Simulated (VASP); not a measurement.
# Timings for La3Au: PBE and HSE06

The system is a crystal of composition La3Au. A run at the HSE06 level (4 atoms, 2×2×2 k mesh) needed 24 min in VASP, with 1 MPI rank on an AMD EPYC (Zen 5).

Cell: 4 atoms, space group Fm-3m, edges of 5.709 Å, angles of 60°, 32.90 Å³ per atom. Single points, run with VASP 6.6.1. Settings: no spin polarisation. Each run used 1 MPI rank on an AMD EPYC (Zen 5).

| Method | Basis | k mesh | Gap (eV) | Pressure (GPa) | Wall time |
| --- | --- | --- | --- | --- | --- |
| PBE | PAW (Au, La), 500 eV | 7×7×7 | none | −4.1 | 86 s |
| HSE06 | PAW (Au, La), 400 eV | 2×2×2 | none | −5.2 | 24 min |

No ratio is drawn from the two times, since the runs differ in settings. The time of HSE06 includes a first step with PBE, which took 16 s.

Each step of the HSE06 run was launched with `mpirun -np 1 vasp_std > vasp.out`.

Times are wall-clock times, each measured once on a host shared with other jobs, which makes it rough. The 2×2×2 mesh is coarse, and a denser one would cost more. The results hold for the settings shown, and need not be converged.
